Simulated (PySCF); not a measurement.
# SmH3O3 at 2 levels of theory: results, times and hardware

SmH3O3 has 7 atoms, and is taken here with a charge of −1 and with spin multiplicity 1. A run at the TPSSh level (88 basis functions) finished in 3.2 s in PySCF, on 2 threads of an AMD EPYC 9R45 (Zen 5), building on an earlier run. Every run below took under ten seconds.

Neighbour distances: Sm–O 2.28 Å, O–H 0.96 Å. Single points with forces, computed with PySCF 2.14.0. Settings: Sm lcecp-0-SVP with ECP52, O def2-SVP, H def2-SVP (88 functions); density fitting; 6 f electrons in the core, outside the multiplicity; started from an earlier run. Each run used 2 threads of an AMD EPYC 9R45 (Zen 5).
- revPBE: 2.5 s; energy −256.25648 hartree, HOMO–LUMO gap 2.74 eV
- TPSSh: 3.2 s; energy −256.28265 hartree, HOMO–LUMO gap 3.78 eV

No ratio is drawn from the two times, because of a start from an earlier run.

The TPSSh run was launched with `OMP_NUM_THREADS=2 python run.py`.

Times are wall-clock times, each measured once on a host shared with other jobs, which makes it rough. Results belong to these settings; their convergence is not shown here.
